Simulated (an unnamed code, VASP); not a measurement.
Cs3YF6: results and run times by method

The system is a crystal of composition Cs3YF6. A relaxation of cell and atoms at the r²SCAN+rVV10 level (10 atoms, 4×4×4 k mesh) finished in 29 s in the unnamed code, on 4 threads of an Arm Neoverse V1.

Starting cell: 10 atoms, space group Fm-3m, edges of 6.981 Å, angles of 60°, 24.06 Å³ per atom. Relaxation of cell and atoms, run with the unnamed code. Further output: fields on a grid. Settings: plane waves to 500 eV with PAW; a 4×4×4 k mesh; no spin polarisation. r²SCAN+rVV10 took 29 s on 4 threads of an Arm Neoverse V1. Result: relaxed volume 23.88 Å³/atom, gap 6.61 eV.

The cell is the same as at the start above. Single point with forces, stress and fields on a grid, computed with VASP 6.6.1. Settings: plane waves to 600 eV with PAW (Cs_sv, F, Y_sv); a 4×4×4 k mesh; no spin polarisation; PBEsol. Result: gap 5.83 eV, pressure −0.1 GPa.

The r²SCAN+rVV10 run was launched with:
    dft run input.yaml --threads 4 --pin off --max-ram 4608MiB --backend cpu --events-out ev --progress --plain --runs-dir out

Each time is the wall time of a single run on a shared host, where other jobs can slow it. The unnamed code was a development build of December 2026, and later builds may differ in speed. Gaps are read on the k mesh, which can miss the band edges. The results hold for the settings shown, and need not be converged.
